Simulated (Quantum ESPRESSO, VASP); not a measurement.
# ScCl: results and run times by method

The system is a crystal of composition ScCl. A run at the HSE06 level (2 atoms, 7×7×7 k mesh) needed 16 min in VASP, with 4 MPI ranks on an Intel Xeon 6975P-C (Granite Rapids).

Cell: 2 atoms, space group F-43m, edges of 3.942 Å, angles of 60°, 21.65 Å³ per atom. Single point with fields on a grid, run with VASP 6.6.1. Settings: plane waves to 520 eV with PAW (Cl, Sc_sv); a 7×7×7 k mesh; no spin polarisation. HSE06 took 16 min with 4 MPI ranks on an Intel Xeon 6975P-C (Granite Rapids). Result: no gap, pressure 9.0 GPa.

The time of HSE06 includes a first step with PBE, which took 3.3 s.

The cell is the same as above. Single point with stress, run with Quantum ESPRESSO 7.5. Settings: plane waves to 816 eV with SSSP 1.3 efficiency PBE; an 8×8×8 k mesh; no spin polarisation. Result: no gap, pressure 8.4 GPa.

Each step of the HSE06 run was launched with `mpirun -np 4 vasp_std > vasp.out`.

Times are wall-clock times, each measured once on a shared host, where other jobs can slow it. The results hold for the settings shown, and need not be converged.
